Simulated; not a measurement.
# How long does PBE-QIDH take for Li10?

Li10 has 10 atoms, and is taken here with a charge of −1 and with spin multiplicity 2. A run at the PBE-QIDH/def2-TZVPD level (170 basis functions) finished in 14 s, on 4 threads of an Arm Neoverse V1, building on an earlier run.

Neighbour distances: Li–Li 2.81 to 3.18 Å. Single points, run with an electronic-structure code. Settings: def2-TZVPD (170 functions); unrestricted; no search from other starts; started from an earlier run. Each one ran with 4 threads of an Arm Neoverse V1.

| Method | Energy (hartree) | Wall time | Notes |
| --- | --- | --- | --- |
| PBE | −75.00861 | 5.5 s | also forces |
| r²SCAN | −75.17051 | 39 s |  |
| HF | −74.47644 | 6.5 s |  |
| PBE0 | −75.04306 | 16 s |  |
| PBE-QIDH | −75.04910 | 14 s | no frozen orbitals |

No ratio to PBE is drawn for r²SCAN, PBE0 or PBE-QIDH, since the runs differ in settings. ⟨S²⟩ of the unrestricted determinant reaches 2.71, against 0.75 for a pure spin state.

The PBE-QIDH run was launched with `dft run in.yaml --threads 4 --pin off --events-out ev --progress --plain --max-ram 3916MiB`.

Times are wall-clock times, each measured once on a shared host, where other jobs can slow it. The times of the program are those of a development build of December 2026. The results hold for the settings shown, and need not be converged.
